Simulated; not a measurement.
# What PBE and CCSD(T) cost for C5H8B2

C5H8B2 has 15 atoms, and is taken here as neutral and with spin multiplicity 1. A run at the CCSD(T)/def2-SVP level (138 basis functions) needed 18 s, on 4 threads of an Arm Neoverse V1, building on an earlier run. Every run below took under a minute.

Neighbour distances include: C–C 1.42 to 1.50 Å, B–C 1.53 to 1.72 Å, B–B 1.83 Å, C–H 1.09 to 1.10 Å. Single points, computed with an electronic-structure code. Settings: no search from other starts; started from an earlier run. Hardware for each run: 4 threads of an Arm Neoverse V1.

| Method | Basis | Energy (hartree) | Correlation energy (hartree) | HOMO–LUMO gap (eV) | Dipole (D) | Wall time | Notes |
| --- | --- | --- | --- | --- | --- | --- | --- |
| PBE-D4 | def2-TZVP (265 functions) | −244.78849 | – | 5.57 | 2.12 | 3.2 s | also forces |
| revPBE-D4 | def2-TZVP (265 functions) | −245.09605 | – | 5.60 | – | 2.8 s |  |
| r²SCAN-D4 | def2-TZVP (265 functions) | −244.97546 | – | 6.00 | – | 5.5 s |  |
| BHLYP-D4 | def2-TZVP (265 functions) | −244.98154 | – | 9.49 | – | 4.0 s |  |
| PBE0-D4 | def2-TZVP (265 functions) | −244.83120 | – | 7.61 | – | 3.7 s |  |
| ωB97X-V | def2-TZVP (265 functions) | −245.06375 | – | 11.94 | – | 10 s |  |
| MP2 | def2-TZVP (265 functions) | −244.43947 | −1.01367 | – | – | 4.0 s | 7 frozen orbitals |
| CCSD(T) | def2-SVP (138 functions) | −244.11616 | −0.94549 | – | – | 18 s | 7 frozen orbitals |

No ratio to PBE-D4/def2-TZVP is drawn for the higher levels, since the runs differ in settings.

The CCSD(T)/def2-SVP run was launched with `dft run in.yaml --threads 4 --pin off --events-out ev --progress --plain --max-ram 4787MiB`.

Each time is the wall time of a single run on a shared host, where other jobs can slow it. The times of the program are those of a development build of December 2026. The results hold for the settings shown, and need not be converged.
